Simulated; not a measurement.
C5H4F4: results and run times by method

C5H4F4 (SMILES C=C=C(CF)C(F)(F)F) has 13 atoms, and is taken here as neutral and with spin multiplicity 1. A run at the r²SCAN-D4/def2-SVP level (146 basis functions) needed 1.6 s, on 4 threads of an Arm Neoverse V2. Every run below took under ten seconds.

Neighbour distances: C–F 1.34 to 1.37 Å, C–C 1.29 to 1.51 Å, C–H 1.08 to 1.09 Å. Single points, computed with an electronic-structure code. Hardware for each run: 4 threads of an Arm Neoverse V2.

Method     Basis                     Energy (hartree)  Wall time  Notes
r²SCAN-D4  def2-SVP (146 functions)  −591.52046        1.6 s      no search from other starts
HF         STO-3G (49 functions)     −581.41106        0.16 s

No ratio is drawn from the two times, since the runs differ in settings.

The r²SCAN-D4/def2-SVP run was launched with:
    dft run input.yaml --threads 4 --pin off --max-ram 7830MiB --events-out events.jsonl --progress --plain --runs-dir runs

Times are wall-clock times, each measured once on a shared host, where other jobs can slow it. The program was a development build of December 2026, and later builds may differ in speed. Unless noted, its times include a search for a lower state from other starts. The results hold for the settings shown, and need not be converged.
